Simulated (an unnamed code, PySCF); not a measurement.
C5H2FNSe: results and run times by method

C5H2FNSe (SMILES C#Cc1cc(F)[se]n1) has 10 atoms, and is taken here as neutral and with spin multiplicity 1.

Neighbour distances include: N–Se 1.77 Å, C–Se 1.86 Å, C–F 1.33 Å, C–N 1.31 Å. Single points, computed with the unnamed code. Hardware for each run: 4 threads of an Arm Neoverse V1.

Method     Basis                     Energy (hartree)  Wall time  Notes
r²SCAN-D4  def2-SVP (140 functions)  −2747.03109       2.1 s      no search from other starts
HF         STO-3G (55 functions)     −2713.38976       0.26 s

No ratio is drawn from the two times, since the runs differ in settings.

Neighbour distances include: N–Se 1.77 Å, C–Se 1.86 Å, C–F 1.33 Å, C–N 1.31 Å. TDDFT calculation with polarisability and fields on a grid, computed with PySCF 2.14.0 (with in-house routines). Settings: def2-SVPD (200 functions); density fitting; PBE0 (6 singlets and 2 triplets). Result: lowest singlet excitation 4.74 eV, HOMO–LUMO gap 5.54 eV.

The r²SCAN-D4/def2-SVP run was launched with:
    dft run input.yaml --threads 4 --pin off --max-ram 7830MiB --events-out events.jsonl --progress --plain --runs-dir runs

Times are wall-clock times, each measured once on a host shared with other jobs, which makes it rough. The times of the unnamed code are those of a development build of December 2026. Unless noted, its times include a search for a lower state from other starts. Results belong to these settings; their convergence is not shown here.
